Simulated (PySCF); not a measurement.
# C6H10O2: results and run times by method

C6H10O2 (SMILES C=C(OCC)C(C)=O) has 18 atoms, and is taken here as neutral and with spin multiplicity 1. A TDDFT calculation at the PBE0/def2-SVPD level (246 basis functions) finished in 45 s in PySCF, on 1 thread of an Arm Neoverse V1. Every run below took under a minute.

Neighbour distances: C–O 1.21 to 1.41 Å, C–C 1.34 to 1.52 Å, C–H 1.07 to 1.10 Å. TDDFT calculations with polarisability, run with PySCF 2.14.0 (with in-house routines). Settings: def2-SVPD (246 functions); density fitting. Each run used 1 thread of an Arm Neoverse V1.

| Method | Lowest singlet excitation (eV) | HOMO–LUMO gap (eV) | Wall time | Notes |
| --- | --- | --- | --- | --- |
| BLYP | 3.67 | 3.40 | 31 s | 3 singlets and 2 triplets; continuum solvent, chloroform |
| PBE0 | 3.92 | 5.67 | 45 s | 6 singlets and 2 triplets |

No ratio is drawn from the two times, since the runs differ in settings.

Times are wall-clock times, each measured once on a host shared with other jobs, which makes it rough. Results belong to these settings; their convergence is not shown here.
